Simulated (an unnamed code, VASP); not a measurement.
# Ta7GeO19: results and run times by method

The system is a supercell of composition Ta7GeO19. A run at the HSE06 level (27 atoms, 1×1×1 shifted k mesh) finished in 38 s in the unnamed code, on 8 threads of an Intel Xeon 6975P-C (Granite Rapids).

Cell: 27 atoms, edges of 12.505, 6.727 and 13.272 Å, angles of 68.6°, 30.1° and 81.3°, 18.07 Å³ per atom. Single points with forces, run with the unnamed code. Settings: spin-polarised; total moment held. Hardware for each run: 8 threads of an Intel Xeon 6975P-C (Granite Rapids).

| Method | Basis | k mesh | Gap (eV) | Largest force (eV/Å) | Net moment (μB) | Wall time |
| --- | --- | --- | --- | --- | --- | --- |
| PBEsol | PAW (an earlier set), 420 eV | 2×2×2 shifted | 0.91 | 0.083 | 1.00 | 8.2 s |
| r²SCAN | PAW (an earlier set), 500 eV | 1×1×1 shifted | 1.57 | 0.279 | 1.00 | 8.6 s |
| HSE06 | PAW (an earlier set), 420 eV | 1×1×1 shifted | 2.28 | 0.488 | 1.00 | 38 s |

No ratio to PBEsol is drawn for r²SCAN or HSE06, since the runs differ in settings.

Cell: 27 atoms, edges of 12.505, 6.727 and 13.272 Å, angles of 68.6°, 30.1° and 81.3°, 18.07 Å³ per atom. Its atoms' positions may differ from those above. Single points with forces, stress and populations, run with VASP 6.6.1. Settings: plane waves to 520 eV with PAW (Ge_d, O, Ta_pv); a 1×1×1 k mesh; spin-polarised; total moment held. Each run used one NVIDIA H100 GPU and 1 MPI rank on an AMD EPYC 7R13 (Zen 3).

| Method | Pressure (GPa) | Largest force (eV/Å) | Net moment (μB) | Notes |
| --- | --- | --- | --- | --- |
| PBEsol | 1.4 | 0.269 | 1.00 | also fields on a grid |
| PBE0 | −0.3 | 0.274 | 1.00 | PRECFOCK = Fast |

The HSE06 run was launched with `dft run input.yaml --threads 8 --pin off --max-ram 19783MiB --backend cpu --events-out ev --progress --plain --runs-dir out`.

Each time is the wall time of a single run on a shared host, where other jobs can slow it. Other jobs may have used the GPU too. The unnamed code was a development build of December 2026, and later builds may differ in speed. With spin, its times can include a search for a lower state. Gaps lie between the cell's highest filled and lowest empty level on the k mesh. The 1×1×1 mesh is coarse, and a denser one would cost more. Results belong to these settings; their convergence is not shown here.
